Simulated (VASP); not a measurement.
# V2Pb3O8: results and run times by method

The system is a crystal of composition V2Pb3O8. A run at the r²SCAN level (13 atoms, 5×5×5 k mesh) needed 29 min in VASP, with 1 MPI rank on an Intel Xeon 6975P-C (Granite Rapids).

Cell: 13 atoms, space group R-3m, edges of 7.650 Å, angles of 46°, 16.27 Å³ per atom. Single points with forces, stress and field gradients, computed with VASP 6.6.1. Settings: plane waves to 520 eV with PAW (O, Pb_d, V_sv); a 5×5×5 k mesh; no spin polarisation.
- PBE: 13 min with 1 MPI rank on an AMD EPYC 7R13 (Zen 3); gap 2.89 eV, pressure −3.7 GPa, largest force 0.144 eV/Å
- r²SCAN: 29 min with 1 MPI rank on an Intel Xeon 6975P-C (Granite Rapids); gap 3.25 eV, pressure −7.1 GPa, largest force 0.174 eV/Å

No ratio is drawn from the two times, since the runs differ in hardware and settings. From PBE to r²SCAN the gap goes from 2.89 to 3.25 eV. The time of r²SCAN includes a first step with PBE, which took 9.0 min. A busy host probably lengthened the runs of PBE and r²SCAN.

Each step of the r²SCAN run was launched with `mpirun -np 1 vasp_std > vasp.out`.

Times are wall-clock times, each measured once on a shared host, where other jobs can slow it. Gaps are read on the k mesh, which can miss the band edges. Results belong to these settings; their convergence is not shown here.
